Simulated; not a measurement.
# How long does r²SCAN take for Ba2Cd?

The system is a crystal of composition Ba2Cd. A relaxation of cell and atoms at the r²SCAN level (6 atoms, 6×6×6 k mesh) finished in 2.3 min, on 1 thread of an Arm Neoverse V1.

Starting cell: 6 atoms, space group Fd-3m, edges of 7.334 Å, angles of 60°, 46.48 Å³ per atom. Relaxations of cell and atoms, computed with an electronic-structure code. Settings: a 6×6×6 k mesh; no spin polarisation. Each one ran with 1 thread of an Arm Neoverse V1.

| Method | Basis | Relaxed volume (Å³/atom) | Gap (eV) | Wall time |
| --- | --- | --- | --- | --- |
| PBE | PAW, 420 eV | 47.82 | none | 62 s |
| r²SCAN | PAW, 500 eV | 44.10 | none | 2.3 min |

No ratio is drawn from the two times, since the runs differ in settings.

The r²SCAN run was launched with `dft run input.yaml --threads 1 --pin off --max-ram 3072MiB --backend cpu --events-out ev --progress --plain --runs-dir out`.

Times are wall-clock times, each measured once on a shared host, where other jobs can slow it. The program was a development build of December 2026, and later builds may differ in speed. Results belong to these settings; their convergence is not shown here.
